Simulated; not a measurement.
# Timings for CH2BLiZn: HF and r²SCAN

CH2BLiZn has 6 atoms, and is taken here as neutral and with spin multiplicity 1. A run at the r²SCAN-D4/def2-SVP level (78 basis functions) took 1.6 s, on 2 threads of an Arm Neoverse V1. Every run below took under ten seconds.

Neighbour distances include: Zn–C 2.04 Å, Zn–B 2.13 Å, Li–Zn 2.67 Å, B–C 1.37 Å. Single points, run with an electronic-structure code. Each run used 2 threads of an Arm Neoverse V1.
- r²SCAN-D4 (def2-SVP, 78 functions; no search from other starts): 1.6 s; energy −1850.61006 hartree
- HF (STO-3G, 35 functions): 0.60 s; energy −1827.41738 hartree

No cost ratio is given, since the runs differ in settings.

The r²SCAN-D4/def2-SVP run was launched with `dft run input.yaml --threads 2 --pin off --max-ram 4350MiB --events-out events.jsonl --progress --plain --runs-dir runs`.

Each time is the wall time of a single run on a host shared with other jobs, which makes it rough. The program was a development build of December 2026, and later builds may differ in speed. Unless noted, its times include a search for a lower state from other starts. Results belong to these settings; their convergence is not shown here.
